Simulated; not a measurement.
# How long does CCSD(T) take for C4H12GeO4?

C4H12GeO4 (SMILES C[O][Ge]([O]C)([O]C)[O]C) has 21 atoms, and is taken here as neutral and with spin multiplicity 1. A run at the CCSD(T)/def2-TZVPP level (464 basis functions) took 34 s, on one NVIDIA H100 GPU and 4 threads of an AMD EPYC 7R13 (Zen 3).

Neighbour distances: Ge–O 1.75 Å, C–O 1.41 Å, C–H 1.09 to 1.10 Å. Single points, computed with an electronic-structure code. Each run used one NVIDIA H100 GPU and 4 threads of an AMD EPYC 7R13 (Zen 3).

| Method | Basis | Energy (hartree) | Correlation energy (hartree) | HOMO–LUMO gap (eV) | Wall time | Notes |
| --- | --- | --- | --- | --- | --- | --- |
| BLYP-D4 | def2-TZVPP (464 functions) | −2537.74591 | – | 5.62 | 4.1 s |  |
| revPBE-D4 | def2-TZVPP (464 functions) | −2537.52650 | – | 5.74 | 4.0 s |  |
| B97M-V | def2-TZVPP (464 functions) | −2537.31893 | – | 6.38 | 6.0 s |  |
| r²SCAN-D4 | def2-TZVPP (464 functions) | −2537.54784 | – | 6.37 | 4.9 s | also forces |
| HSE06-D4 | def2-TZVPP (464 functions) | −2537.00613 | – | 7.58 | 4.1 s |  |
| PBE0-D4 | def2-TZVPP (464 functions) | −2537.02946 | – | 8.37 | 3.7 s |  |
| ωB97X-V | def2-TZVPP (464 functions) | −2537.46614 | – | 13.01 | 6.0 s |  |
| B2PLYP | def2-TZVPP (464 functions) | −2537.08856 | – | – | 2.9 s | 17 frozen orbitals |
| MP2 | def2-QZVPP (905 functions) | −2535.87804 | −2.27686 | – | 6.0 s | 17 frozen orbitals |
| RPA@PBE | def2-TZVPP (464 functions) | −2536.40542 | −2.99509 | – | 3.1 s | 17 frozen orbitals |
| CCSD(T) | def2-TZVPP (464 functions) | −2535.55276 | −2.01606 | – | 34 s | 17 frozen orbitals |

No ratio to BLYP-D4/def2-TZVPP is drawn for the higher levels, because of different settings or a GPU on a shared host.

The CCSD(T)/def2-TZVPP run was launched with `dft run in.yaml --threads 4 --pin off --events-out ev --progress --plain --max-ram 46080MiB --backend cuda --devices 0, --max-vram 37GiB`.

Times are wall-clock times, each measured once on a shared host, where other jobs can slow it. Other jobs may have used the GPU too. The program was a development build of December 2026, and later builds may differ in speed. Unless noted, its times include a search for a lower state from other starts. The results hold for the settings shown, and need not be converged.
